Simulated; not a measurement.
The cost of calculations on C2H8Mg2O2

C2H8Mg2O2 has 14 atoms, and is taken here as neutral and with spin multiplicity 1. A run at the CCSD(T)/def2-SVP level (132 basis functions) needed 11 s, on 4 threads of an Intel Xeon 6975P-C (Granite Rapids), building on an earlier run. Every run below took under a minute.

Neighbour distances include: Mg–Mg 2.91 Å, Mg–O 1.95 Å, C–O 1.41 Å, Mg–H 1.71 Å. Single points, run with an electronic-structure code. Settings: no search from other starts. Each run used 4 threads of an Intel Xeon 6975P-C (Granite Rapids).

Method        Basis                      Energy (hartree)  Correlation energy (hartree)  HOMO–LUMO gap (eV)  Dipole (D)  Wall time  Notes
PBE-D4        def2-TZVP (236 functions)  −631.30964        –                             4.79                0.12        1.9 s      started from an earlier run; also forces
r²SCAN-D4     def2-TZVP (236 functions)  −631.65955        –                             5.48                –           2.7 s      started from an earlier run
HF            STO-3G (46 functions)      −621.53387        –                             17.72               –           0.15 s
CAM-B3LYP-D4  def2-TZVP (236 functions)  −631.75869        –                             8.88                –           2.8 s      started from an earlier run
PBE0-D4       def2-TZVP (236 functions)  −631.36311        –                             6.71                –           2.5 s      started from an earlier run
ωB97M-V       def2-TZVP (236 functions)  −631.71256        –                             10.14               –           6.5 s      started from an earlier run
MP2           def2-TZVP (236 functions)  −630.77385        −1.22749                      –                   –           2.3 s      6 frozen orbitals; started from an earlier run
CCSD(T)       def2-SVP (132 functions)   −629.97313        −0.82560                      –                   –           11 s       6 frozen orbitals; started from an earlier run

No ratio to PBE-D4/def2-TZVP is drawn for the higher levels, since the runs differ in settings.

The CCSD(T)/def2-SVP run was launched with:
    dft run in.yaml --threads 4 --pin off --events-out ev --progress --plain --max-ram 4787MiB

Each time is the wall time of a single run on a host shared with other jobs, which makes it rough. The times of the program are those of a development build of December 2026. Results belong to these settings; their convergence is not shown here.
